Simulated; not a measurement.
What PBE and CCSD(T) cost for CH5ClFGa

CH5ClFGa has 9 atoms, and is taken here as neutral and with spin multiplicity 1. A run at the CCSD(T)/def2-TZVPP level (222 basis functions) finished in 1.7 min, on 4 threads of an Arm Neoverse V2. Every run below took under five minutes.

Neighbour distances include: Ga–Cl 2.14 Å, Ga–F 2.00 Å, Ga–C 1.94 Å, Ga–H 1.77 to 1.84 Å. The geometry comes from a search for a transition state. Single points, run with an electronic-structure code. Hardware for each run: 4 threads of an Arm Neoverse V2.

Method     Basis                       Energy (hartree)  Correlation energy (hartree)  HOMO–LUMO gap (eV)  Wall time  Notes
LDA        def2-TZVPP (222 functions)  −2520.58484       –                             –                   0.95 s
PBE-D4     def2-TZVPP (222 functions)  −2525.50305       –                             –                   1.6 s
B97M-V     def2-TZVPP (222 functions)  −2525.60708       –                             –                   7.0 s
r²SCAN-D4  def2-TZVPP (222 functions)  −2526.02939       –                             –                   3.4 s
HF         STO-3G (42 functions)       −2493.78864       –                             –                   0.15 s
B3LYP-D4   def2-TZVPP (222 functions)  −2526.21237       –                             –                   2.0 s
PBE0-D4    def2-TZVPP (222 functions)  −2525.58485       –                             7.93                2.3 s
ωB97M-V    def2-TZVPP (222 functions)  −2525.94424       –                             –                   7.0 s
PBE-QIDH   def2-TZVPP (222 functions)  −2525.14498       –                             –                   3.9 s      16 frozen orbitals
MP2        def2-QZVPP (423 functions)  −2524.31930       −1.19283                      –                   15 s       16 frozen orbitals
RPA@PBE    def2-TZVPP (222 functions)  −2524.40839       −1.41093                      –                   3.2 s      16 frozen orbitals
CCSD(T)    def2-TZVPP (222 functions)  −2524.01772       −0.95068                      –                   1.7 min    16 frozen orbitals

On like hardware and at like settings, PBE-QIDH/def2-TZVPP took about 2.5 times as long as PBE-D4/def2-TZVPP, RPA@PBE/def2-TZVPP about 2.0 times and CCSD(T)/def2-TZVPP about 65 times. No ratio to PBE-D4/def2-TZVPP is drawn for MP2/def2-QZVPP, since the runs differ in settings.

The CCSD(T)/def2-TZVPP run was launched with:
    dft run in.yaml --threads 4 --pin off --events-out ev --progress --plain --max-ram 9574MiB

Each time is the wall time of a single run on a shared host, where other jobs can slow it. The program was a development build of December 2026, and later builds may differ in speed. Unless noted, its times include a search for a lower state from other starts. The results hold for the settings shown, and need not be converged.
